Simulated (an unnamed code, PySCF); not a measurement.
# How long does CCSD(T) take for C2H3F3Te?

C2H3F3Te (SMILES C[Te]C(F)(F)F) has 9 atoms, and is taken here as neutral and with spin multiplicity 1. A run at the CCSD(T)/def2-TZVPP level (247 basis functions) finished in 7.2 min in the unnamed code, on 4 threads of an Arm Neoverse V1. Every run below took under ten minutes.

Neighbour distances: C–Te 2.13 to 2.17 Å, C–F 1.34 Å, C–H 1.09 Å. Single points, run with the unnamed code. Settings: core potential. Each one ran with 4 threads of an Arm Neoverse V1.

| Method | Basis | Energy (hartree) | Correlation energy (hartree) | HOMO–LUMO gap (eV) | Dipole (D) | Wall time | Notes |
| --- | --- | --- | --- | --- | --- | --- | --- |
| LDA | def2-TZVPP (247 functions) | −642.73764 | – | 3.29 | – | 1.4 s |  |
| BLYP-D4 | def2-TZVPP (247 functions) | −645.64019 | – | 3.26 | – | 2.2 s |  |
| B97M-V | def2-TZVPP (247 functions) | −645.61427 | – | 3.78 | – | 10 s |  |
| r²SCAN-D4 | def2-TZVPP (247 functions) | −645.67405 | – | 3.75 | 2.17 | 5.5 s | also forces |
| HSE06-D4 | def2-TZVPP (247 functions) | −645.35478 | – | 4.48 | – | 3.8 s |  |
| PBE0-D4 | def2-TZVPP (247 functions) | −645.37291 | – | 5.24 | – | 3.4 s |  |
| ωB97X-V | def2-TZVPP (247 functions) | −645.59507 | – | 9.53 | – | 9.0 s |  |
| PBE-QIDH | def2-TZVPP (247 functions) | −645.15435 | – | – | – | 7.5 s | 9 frozen orbitals |
| MP2 | def2-QZVPP (457 functions) | −644.76939 | −1.79976 | – | – | 24 s | 9 frozen orbitals |
| RPA@PBE | def2-TZVPP (247 functions) | −645.10993 | −2.23767 | – | – | 8.5 s | 9 frozen orbitals |
| CCSD(T) | def2-TZVPP (247 functions) | −644.53584 | −1.58460 | – | – | 7.2 min | 9 frozen orbitals |

With matching settings and hardware, PBE-QIDH/def2-TZVPP took about 5.6 times as long as LDA/def2-TZVPP, RPA@PBE/def2-TZVPP about 6.3 times and CCSD(T)/def2-TZVPP about 320 times. No ratio to LDA/def2-TZVPP is drawn for r²SCAN-D4/def2-TZVPP or MP2/def2-QZVPP, since the runs differ in settings.

The geometry is the same as above. Single points with forces, computed with PySCF 2.14.0. Settings: def2-SVP (111 functions); core potential. Hardware for each run: 1 thread of an Intel Xeon at 2.5 GHz (Skylake/Cascade Lake).

| Method | Energy (hartree) | HOMO–LUMO gap (eV) | Dipole (D) |
| --- | --- | --- | --- |
| r²SCAN | −645.19317 | 3.80 | 2.07 |
| HF | −642.46838 | 11.06 | 2.82 |
| PBE0 | −644.89724 | 5.34 | 2.18 |

No ratio to r²SCAN is drawn for PBE0, because of possibly different loads on the hosts. A busy host probably lengthened the runs of r²SCAN, HF and PBE0.

The CCSD(T)/def2-TZVPP run was launched with `dft run in.yaml --threads 4 --pin off --events-out ev --progress --plain --max-ram 10444MiB`.

Each time is the wall time of a single run on a host shared with other jobs, which makes it rough. The unnamed code was a development build of December 2026, and later builds may differ in speed. Unless noted, its times include a search for a lower state from other starts. The results hold for the settings shown, and need not be converged.
